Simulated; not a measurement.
# CHO4S at 2 levels of theory: results, times and hardware

CHO4S has 7 atoms, and is taken here as neutral and with spin multiplicity 2. A geometry optimisation at the PBE0-D4/def2-TZVPP level (211 basis functions) finished in 83 s, on 4 threads of an Intel Xeon Platinum 8259CL (Cascade Lake). Every run below took under five minutes.

Neighbour distances at the start: S–O 1.50 Å, C–S 1.98 Å, C–O 1.20 to 1.33 Å, O–H 0.99 Å. Geometry optimisation, computed with an electronic-structure code. Settings: def2-TZVPP (211 functions); unrestricted. PBE0-D4 took 83 s on 4 threads of an Intel Xeon Platinum 8259CL (Cascade Lake). Result: energy −737.41462 hartree, dipole 3.97 D.

Neighbour distances at the start: S–O 1.45 Å, C–S 2.05 Å, C–O 1.18 to 1.29 Å, O–H 0.98 Å. Geometry optimisation, run with an electronic-structure code. Settings: def2-SVP (93 functions); unrestricted. PBE-D4 took 31 s on 4 threads of an Intel Xeon Platinum 8259CL (Cascade Lake). Result: energy −736.83084 hartree, dipole 4.10 D.

The PBE0-D4/def2-TZVPP run was launched with `dft run input.yaml --threads 4 --pin off --max-ram 10240MiB --backend cpu --events-out ev --progress --plain --runs-dir out`.

Times are wall-clock times, each measured once on a shared host, where other jobs can slow it. The program was a development build of December 2026, and later builds may differ in speed. Unless noted, its times include a search for a lower state from other starts. The results hold for the settings shown, and need not be converged.
